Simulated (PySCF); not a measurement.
# How long does PBE0 take for WOBr3?

WOBr3 has 5 atoms, and is taken here as neutral and with spin multiplicity 2. A run at the PBE0 level (142 basis functions) took 12 s in PySCF, on 4 threads of an Arm Neoverse V2, building on an earlier run. Every run below took under a minute.

Neighbour distances: W–Br 2.43 Å, W–O 1.70 Å. Single points with forces, run with PySCF 2.14.0. Settings: W def2-SVP with ECP60, O def2-SVP, Br def2-SVP (142 functions); unrestricted; density fitting; started from an earlier run. Each one ran with 4 threads of an Arm Neoverse V2.

| Method | Energy (hartree) | Dipole (D) | Wall time |
| --- | --- | --- | --- |
| M06-L | −7863.73004 | 1.26 | 10 s |
| CAM-B3LYP | −7864.26883 | 1.32 | 18 s |
| PBE0 | −7862.99729 | 1.30 | 12 s |
| ωB97X | −7864.04681 | 1.29 | 18 s |

No ratio to M06-L is drawn for CAM-B3LYP, PBE0 or ωB97X, because of a start from an earlier run.

The PBE0 run was launched with `OMP_NUM_THREADS=4 python run.py`.

Each time is the wall time of a single run on a shared host, where other jobs can slow it. Results belong to these settings; their convergence is not shown here.
